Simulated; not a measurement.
What HF and r²SCAN cost for NH2SeBr

NH2SeBr (SMILES Br.N=[Se]) has 5 atoms, and is taken here as neutral and with spin multiplicity 1. A run at the r²SCAN-D4/def2-SVP level (88 basis functions) took 2.1 s, on 2 threads of an Intel Xeon at 2.5 GHz (Skylake/Cascade Lake). Every run below took under ten seconds.

Neighbour distances: N–Se 1.67 Å, Br–H 1.40 Å, N–H 1.03 Å. No bond of normal length joins HBr and NHSe, which come within 3.08 Å. Single points, computed with an electronic-structure code. Each one ran with 2 threads of an Intel Xeon at 2.5 GHz (Skylake/Cascade Lake).

Method     Basis                    Energy (hartree)  Wall time  Notes
r²SCAN-D4  def2-SVP (88 functions)  −5030.88522       2.1 s      no search from other starts
HF         STO-3G (43 functions)    −4972.98840       0.69 s

No cost ratio is given, since the runs differ in settings.

The r²SCAN-D4/def2-SVP run was launched with:
    dft run input.yaml --threads 2 --pin off --max-ram 4350MiB --events-out events.jsonl --progress --plain --runs-dir runs

Times are wall-clock times, each measured once on a host shared with other jobs, which makes it rough. The times of the program are those of a development build of December 2026. Unless noted, its times include a search for a lower state from other starts. The results hold for the settings shown, and need not be converged.
